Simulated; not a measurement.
# How long does r²SCAN take for C4H10Sn?

C4H10Sn (SMILES CC[CH](C)[SnH]) has 15 atoms, and is taken here as neutral and with spin multiplicity 1. A run at the r²SCAN-D4/def2-SVP level (132 basis functions) needed 2.8 s, on 2 threads of an Arm Neoverse V2.

Neighbour distances: Sn–C 2.30 Å, C–C 1.52 to 1.53 Å, Sn–H 1.81 Å, C–H 1.09 to 1.10 Å. Single points, run with an electronic-structure code. Each one ran with 2 threads of an Arm Neoverse V2.
- r²SCAN-D4 (def2-SVP, 132 functions; no search from other starts; core potential): 2.8 s; energy −372.56372 hartree
- HF (STO-3G, 57 functions): 0.52 s; energy −6118.69933 hartree

No ratio is drawn from the two times, since the runs differ in settings.

The r²SCAN-D4/def2-SVP run was launched with `dft run input.yaml --threads 2 --pin off --max-ram 4350MiB --events-out events.jsonl --progress --plain --runs-dir runs`.

Times are wall-clock times, each measured once on a host shared with other jobs, which makes it rough. The times of the program are those of a development build of December 2026. Unless noted, its times include a search for a lower state from other starts. Results belong to these settings; their convergence is not shown here.
